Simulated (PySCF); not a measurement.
# Timings for C3H3O6Yb: BP86, B3LYP and more

C3H3O6Yb has 13 atoms, and is taken here as neutral and with spin multiplicity 1. A run at the B3LYP level (174 basis functions) finished in 11 s in PySCF, on 4 threads of an Arm Neoverse V1, building on an earlier run. Every run below took under a minute.

Neighbour distances: Yb–O 2.29 Å, Yb–C 2.63 Å, C–O 1.28 Å, C–H 1.12 Å. Single points with forces, run with PySCF 2.14.0. Settings: Yb lcecp-1-SVP with ECP59, O def2-SVP, C def2-SVP, H def2-SVP (174 functions); density fitting; 13 f electrons in the core, outside the multiplicity; started from an earlier run. Each run used 4 threads of an Arm Neoverse V1.

| Method | Energy (hartree) | HOMO–LUMO gap (eV) | Wall time |
| --- | --- | --- | --- |
| BP86 | −606.82620 | 5.29 | 9.9 s |
| TPSS | −606.83574 | 5.54 | 17 s |
| r²SCAN | −606.49773 | 5.89 | 17 s |
| B3LYP | −606.77206 | 7.53 | 11 s |

No ratio to BP86 is drawn for TPSS, r²SCAN or B3LYP, because of a start from an earlier run.

The B3LYP run was launched with `OMP_NUM_THREADS=4 python run.py`.

Each time is the wall time of a single run on a shared host, where other jobs can slow it. The results hold for the settings shown, and need not be converged.
